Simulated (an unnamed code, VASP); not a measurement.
# NaBI4: results and run times by method

The system is a crystal of composition NaBI4. A relaxation of cell and atoms at the r²SCAN+rVV10 level (6 atoms, 4×4×4 k mesh) needed 67 min in VASP, with 1 MPI rank on an Intel Xeon.

Starting cell: 6 atoms, space group P4/mmm, edges of 5.048, 5.048 and 8.288 Å, angles of 90°, 35.20 Å³ per atom. Relaxation of cell and atoms, computed with VASP 6.6.1. Settings: plane waves to 550 eV with PAW (B, I, Na_pv); a 4×4×4 k mesh; no spin polarisation. r²SCAN+rVV10 took 67 min with 1 MPI rank on an Intel Xeon. Result: relaxed volume 36.56 Å³/atom, no gap.

The time of r²SCAN+rVV10 includes a first relaxation with PBE, which took 9.3 min.

Starting cell: 6 atoms, space group P4/mmm, edges of 5.095, 5.095 and 7.321 Å, angles of 90°, 31.67 Å³ per atom. Relaxation of cell and atoms, computed with the unnamed code. Settings: plane waves to 420 eV with PAW; an 8×8×6 k mesh; no spin polarisation. PBE result: relaxed volume 35.03 Å³/atom, no gap.

Each step of the r²SCAN+rVV10 run was launched with `mpirun -np 1 vasp_std > vasp.out`.

Times are wall-clock times, each measured once on a shared host, where other jobs can slow it. The results hold for the settings shown, and need not be converged.
